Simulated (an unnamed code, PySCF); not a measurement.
# C2H3Si: results and run times by method

C2H3Si has 6 atoms, and is taken here with a charge of +1 and with spin multiplicity 1. A run at the M06-2X/def2-TZVP level (117 basis functions) needed 8.6 s in PySCF, on 1 thread of an Intel Xeon at 2.7 GHz.

Neighbour distances: Si–C 1.87 Å, C–C 1.34 Å, C–H 1.08 to 1.09 Å. Single point, computed with PySCF 2.14.0 (with in-house routines). Settings: def2-TZVP (117 functions); density fitting. M06-2X took 8.6 s on 1 thread of an Intel Xeon at 2.7 GHz. Result: energy −367.11337 hartree, HOMO–LUMO gap 6.67 eV.

Neighbour distances at the start: Si–C 2.01 Å, C–C 1.50 Å, C–H 1.21 to 1.26 Å. Geometry optimisation, computed with the unnamed code. Settings: def2-SVP (61 functions); PBE-D4. Result: energy −366.74100 hartree.

Times are wall-clock times, each measured once on a shared host, where other jobs can slow it. The unnamed code was a development build of December 2026. The results hold for the settings shown, and need not be converged.
